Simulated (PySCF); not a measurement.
# Timings for C4H6FNO: OPBE and PBE0

C4H6FNO (SMILES C=C(F)CNC=O) has 13 atoms, and is taken here as neutral and with spin multiplicity 1. A TDDFT calculation at the PBE0/aug-pcSseg-1 level (236 basis functions) took 26 s in PySCF, on 1 thread of an Arm Neoverse V2. Every run below took under a minute.

Neighbour distances include: C–F 1.36 Å, C–O 1.20 Å, C–N 1.35 to 1.45 Å, C–C 1.32 to 1.50 Å. TDDFT calculations with polarisability, computed with PySCF 2.14.0 (with in-house routines). Settings: density fitting. Each run used 1 thread of an Arm Neoverse V2.

| Method | Basis | Lowest singlet excitation (eV) | HOMO–LUMO gap (eV) | Wall time | Notes |
| --- | --- | --- | --- | --- | --- |
| OPBE | def2-SVPD (194 functions) | 5.07 | 5.01 | 24 s | 3 singlets and 2 triplets |
| PBE0 | aug-pcSseg-1 (236 functions) | 5.78 | 7.33 | 26 s | 3 singlets; also fields on a grid |

No ratio is drawn from the two times, since the runs differ in settings.

Each time is the wall time of a single run on a shared host, where other jobs can slow it. The results hold for the settings shown, and need not be converged.
